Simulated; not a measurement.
# Timings for CH4Cl2SiTe: HF and r²SCAN

CH4Cl2SiTe (SMILES C[TeH]=[Si](Cl)Cl) has 9 atoms, and is taken here as neutral and with spin multiplicity 1. A run at the r²SCAN-D4/def2-SVP level (114 basis functions) finished in 2.8 s, on 2 threads of an Intel Xeon Platinum 8259CL (Cascade Lake).

Neighbour distances include: Si–Te 2.65 Å, C–Te 2.14 Å, Si–Cl 2.10 to 2.13 Å, Te–H 1.64 Å. Single points, computed with an electronic-structure code. Hardware for each run: 2 threads of an Intel Xeon Platinum 8259CL (Cascade Lake).
- r²SCAN-D4 (def2-SVP, 114 functions; no search from other starts; core potential): 2.8 s; energy −1518.06699 hartree
- HF (STO-3G, 63 functions): 0.85 s; energy −7781.70509 hartree

No cost ratio is given, since the runs differ in settings.

The r²SCAN-D4/def2-SVP run was launched with `dft run input.yaml --threads 2 --pin off --max-ram 4350MiB --events-out events.jsonl --progress --plain --runs-dir runs`.

Each time is the wall time of a single run on a host shared with other jobs, which makes it rough. The program was a development build of December 2026, and later builds may differ in speed. Unless noted, its times include a search for a lower state from other starts. Results belong to these settings; their convergence is not shown here.
